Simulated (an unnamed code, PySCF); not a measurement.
# How long does CCSD(T) take for C5H11NO?

C5H11NO (SMILES CCNC(=O)CC) has 18 atoms, and is taken here as neutral and with spin multiplicity 1. A run at the CCSD(T)/def2-SVP level (153 basis functions) took 50 s in the unnamed code, on 4 threads of an Arm Neoverse V1.

Neighbour distances include: C–O 1.22 Å, C–N 1.36 to 1.44 Å, C–C 1.52 Å, N–H 1.01 Å. Single points, computed with the unnamed code. Each run used 4 threads of an Arm Neoverse V1.
- MP2 (def2-TZVPP, 371 functions; 7 frozen orbitals): 12 s; energy −326.50354 hartree, correlation energy −1.29572 hartree
- CCSD(T) (def2-SVP, 153 functions; 7 frozen orbitals): 50 s; energy −325.99867 hartree, correlation energy −1.15634 hartree

No cost ratio is given, since the runs differ in settings.

Another geometry was used too. Neighbour distances include: C–O 1.22 Å, C–N 1.36 to 1.45 Å, C–C 1.52 Å, N–H 1.01 Å. NMR calculation, computed with PySCF 2.14.0 (with in-house routines). Settings: pcSseg-1 (174 functions); density fitting; PBE0. Result: mean C shielding 130.4 ppm, mean H shielding 29.36 ppm, HOMO–LUMO gap 7.96 eV.

Another geometry was used too. Neighbour distances include: C–O 1.21 Å, C–N 1.36 to 1.45 Å, C–C 1.52 Å, N–H 1.01 Å. Single point, run with the unnamed code. Settings: def2-SVP (153 functions); no search from other starts. r²SCAN-D4 took 2.0 s on 4 threads of an Arm Neoverse V1. Result: energy −326.72349 hartree.

The CCSD(T)/def2-SVP run was launched with `dft run input.yaml --threads 4 --pin off --max-ram 8700MiB --events-out events.jsonl --progress --plain --runs-dir runs`.

Each time is the wall time of a single run on a host shared with other jobs, which makes it rough. The unnamed code was a development build of December 2026, and later builds may differ in speed. Unless noted, its times include a search for a lower state from other starts. Results belong to these settings; their convergence is not shown here.
